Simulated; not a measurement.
# The cost of calculations on CH4BrSi

CH4BrSi has 7 atoms, and is taken here with a charge of +1 and with spin multiplicity 1. A run at the CCSD(T)/def2-TZVPP level (177 basis functions) finished in 52 s, on 2 threads of an Arm Neoverse V2.

Neighbour distances include: C–Br 1.89 Å, Si–C 1.72 Å, Br–H 1.45 Å, Si–H 1.47 Å. Single points, run with an electronic-structure code. Settings: def2-TZVPP (177 functions). Each run used 2 threads of an Arm Neoverse V2.

| Method | Energy (hartree) | Correlation energy (hartree) | HOMO–LUMO gap (eV) | Wall time | Notes |
| --- | --- | --- | --- | --- | --- |
| PBE-D4 | −2903.20522 | – | – | 1.9 s |  |
| r²SCAN-D4 | −2903.72271 | – | – | 4.0 s |  |
| B3LYP-D4 | −2903.85094 | – | – | 2.9 s |  |
| PBE0-D4 | −2903.32314 | – | 5.61 | 3.1 s |  |
| ωB97M-V | −2903.59713 | – | – | 9.5 s |  |
| CCSD(T) | −2901.80539 | −0.61416 | – | 52 s | 15 frozen orbitals |

On like hardware and at like settings, r²SCAN-D4 took about 2.1 times as long as PBE-D4, ωB97M-V about 5.0 times and CCSD(T) about 27 times.

The CCSD(T) run was launched with `dft run in.yaml --threads 2 --pin off --events-out ev --progress --plain --max-ram 4352MiB`.

Each time is the wall time of a single run on a host shared with other jobs, which makes it rough. The program was a development build of December 2026, and later builds may differ in speed. Unless noted, its times include a search for a lower state from other starts. The results hold for the settings shown, and need not be converged.
